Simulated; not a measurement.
# C3H8O2 at 7 levels of theory: results, times and hardware

C3H8O2 has 13 atoms, and is taken here as neutral and with spin multiplicity 1. A run at the PBE0-D4/def2-SVPD level (170 basis functions) took 8.1 s, on 4 threads of an AMD EPYC (Zen 3). Every run below took under a minute.

Neighbour distances: C–O 1.21 Å, C–C 1.49 to 1.53 Å, O–H 0.96 to 0.97 Å, C–H 1.09 to 1.11 Å. No bond of normal length joins C3H6O and H2O, which come within 1.90 Å. Single points, run with an electronic-structure code. Hardware for each run: 4 threads of an AMD EPYC (Zen 3).

| Method | Basis | Energy (hartree) | Wall time | Notes |
| --- | --- | --- | --- | --- |
| LDA | def2-TZVPPD | −267.48387 | 9.8 s |  |
| PBE-D4 | def2-TZVPPD | −269.37745 | 16 s |  |
| r²SCAN-D4 | def2-TZVPPD | −269.54523 | 22 s |  |
| B3LYP-D4 | def2-TZVPPD | −269.71760 | 20 s |  |
| PBE0-D4 | def2-SVPD (170 functions) | −269.09906 | 8.1 s |  |
| ωB97M-V | def2-TZVPPD | −269.57980 | 45 s |  |
| B2PLYP | def2-TZVPPD | −269.48776 | 46 s | 5 frozen orbitals |

No ratio to PBE-D4/def2-TZVPPD is drawn for the higher levels, because of different settings or possibly different loads on the hosts.

The PBE0-D4/def2-SVPD run was launched with `dft run input.yaml --threads 4 --pin off --max-ram 10240MiB --backend cpu --events-out ev --progress --plain --runs-dir out`.

Each time is the wall time of a single run on a shared host, where other jobs can slow it. The times of the program are those of a development build of December 2026. Unless noted, its times include a search for a lower state from other starts. Results belong to these settings; their convergence is not shown here.
